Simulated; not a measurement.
# What PBE and CCSD(T) cost for C2H6CuN

C2H6CuN has 10 atoms, and is taken here as neutral and with spin multiplicity 1. A run at the CCSD(T)/def2-TZVPP level (241 basis functions) took 7.7 min, on 4 threads of an Arm Neoverse V2, building on an earlier run.

Neighbour distances include: Cu–N 1.78 Å, Cu–C 2.01 Å, C–C 1.38 Å, N–H 1.01 Å. Single points, computed with an electronic-structure code. Settings: no search from other starts.

| Method | Basis | Energy (hartree) | Correlation energy (hartree) | HOMO–LUMO gap (eV) | Wall time | Hardware | Notes |
| --- | --- | --- | --- | --- | --- | --- | --- |
| BLYP-D4 | def2-TZVP (174 functions) | −1775.20690 | – | 2.60 | 3.3 s | 2 threads, Arm Neoverse V1 | started from an earlier run |
| PBE-D4 | def2-TZVP (174 functions) | −1774.74438 | – | 2.61 | 2.3 s | 4 threads, Arm Neoverse V2 | started from an earlier run |
| B97M-V | def2-TZVP (174 functions) | −1774.80299 | – | 2.83 | 13 s | 2 threads, Arm Neoverse V1 | started from an earlier run |
| r²SCAN-D4 | def2-TZVP (174 functions) | −1775.06579 | – | 2.88 | 6.0 s | 2 threads, Arm Neoverse V1 | started from an earlier run |
| HF | 6-31G (66 functions) | −1772.22310 | – | 10.61 | 0.35 s | 4 threads, Arm Neoverse V2 |  |
| B3LYP-D4 | 6-31G (66 functions) | −1774.82770 | – | 4.41 | 0.85 s | 4 threads, Arm Neoverse V2 |  |
| HSE06-D4 | def2-TZVP (174 functions) | −1774.72897 | – | 3.64 | 3.1 s | 4 threads, Arm Neoverse V2 | started from an earlier run |
| PBE0-D4 | def2-TZVP (174 functions) | −1774.74017 | – | 4.40 | 4.0 s | 2 threads, Arm Neoverse V1 | started from an earlier run |
| B2PLYP | def2-TZVP (174 functions) | −1774.72687 | – | – | 7.0 s | 2 threads, Arm Neoverse V1 | 12 frozen orbitals; started from an earlier run |
| MP2 | def2-TZVP (174 functions) | −1773.65267 | −1.04527 | – | 2.3 s | 4 threads, Arm Neoverse V2 | 12 frozen orbitals; started from an earlier run |
| RPA@PBE | def2-TZVP (174 functions) | −1774.01605 | −1.48698 | – | 6.0 s | 2 threads, Arm Neoverse V1 | 12 frozen orbitals; started from an earlier run |
| CCSD(T) | def2-TZVP (174 functions) | −1773.64808 | −1.04068 | – | 73 s | 2 threads, Arm Neoverse V1 | 12 frozen orbitals; started from an earlier run |
| CCSD(T) | def2-TZVPP (241 functions) | −1773.74196 | −1.12923 | – | 7.7 min | 4 threads, Arm Neoverse V2 | 12 frozen orbitals; started from an earlier run |

No ratio to PBE-D4/def2-TZVP is drawn for the higher levels, because of different hardware or settings or a start from an earlier run. MP2/def2-TZVP gives 100 % of the correlation energy of CCSD(T)/def2-TZVP.

The CCSD(T)/def2-TZVPP run was launched with `dft run in.yaml --threads 4 --pin off --events-out ev --progress --plain --max-ram 3916MiB`.

Times are wall-clock times, each measured once on a host shared with other jobs, which makes it rough. The program was a development build of December 2026, and later builds may differ in speed. Results belong to these settings; their convergence is not shown here.
